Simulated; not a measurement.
# The cost of calculations on Mg16Si8O32

The system is a slab of composition Mg16Si8O32. A run at the r²SCAN+rVV10 level (56 atoms, 2×2×1 k mesh) took 3.8 min, on 8 threads of an Arm Neoverse N1. Every run below took under five minutes.

Cell: 56 atoms, edges of 9.512, 11.960 and 21.544 Å, angles of 90°. Single points with forces, run with an electronic-structure code. Settings: a 2×2×1 k mesh; no spin polarisation. Each one ran with 8 threads of an Arm Neoverse N1.

| Method | Basis | Gap (eV) | Largest force (eV/Å) | Wall time |
| --- | --- | --- | --- | --- |
| PBE | PAW, 420 eV | 1.76 | 3.423 | 55 s |
| r²SCAN+rVV10 | PAW, 500 eV | 2.29 | 3.756 | 3.8 min |

No ratio is drawn from the two times, since the runs differ in settings. The forces show that the atoms are well away from equilibrium.

The r²SCAN+rVV10 run was launched with `dft run input.yaml --threads 8 --pin off --max-ram 12288MiB --backend cpu --events-out ev --progress --plain --runs-dir out`.

Each time is the wall time of a single run on a shared host, where other jobs can slow it. The program was a development build of December 2026, and later builds may differ in speed. Gaps lie between the cell's highest filled and lowest empty level on the k mesh. The results hold for the settings shown, and need not be converged.
